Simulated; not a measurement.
How long does r²SCAN take for CH4AlF2Sn?

CH4AlF2Sn has 9 atoms, and is taken here with a charge of +1 and with spin multiplicity 1. A run at the r²SCAN-D4/def2-SVP level (106 basis functions) took 1.7 s, on 2 threads of an Intel Xeon Platinum 8375C (Ice Lake). Every run below took under ten seconds.

Neighbour distances include: Sn–F 2.04 Å, Al–F 1.74 Å, Al–C 1.99 Å, Al–H 1.51 Å. No bond of normal length joins CH4AlF and SnF, which come within 2.53 Å. Single points, run with an electronic-structure code. Each one ran with 2 threads of an Intel Xeon Platinum 8375C (Ice Lake).

Method     Basis                     Energy (hartree)  HOMO–LUMO gap (eV)  Wall time  Notes
r²SCAN-D4  def2-SVP (106 functions)  −696.45621        2.64                1.7 s      no search from other starts; core potential
HF         STO-3G (55 functions)     −6438.01178       –                   0.61 s

No cost ratio is given, since the runs differ in settings.

The r²SCAN-D4/def2-SVP run was launched with:
    dft run input.yaml --threads 2 --pin off --max-ram 4350MiB --events-out events.jsonl --progress --plain --runs-dir runs

Each time is the wall time of a single run on a shared host, where other jobs can slow it. The times of the program are those of a development build of December 2026. Unless noted, its times include a search for a lower state from other starts. Results belong to these settings; their convergence is not shown here.
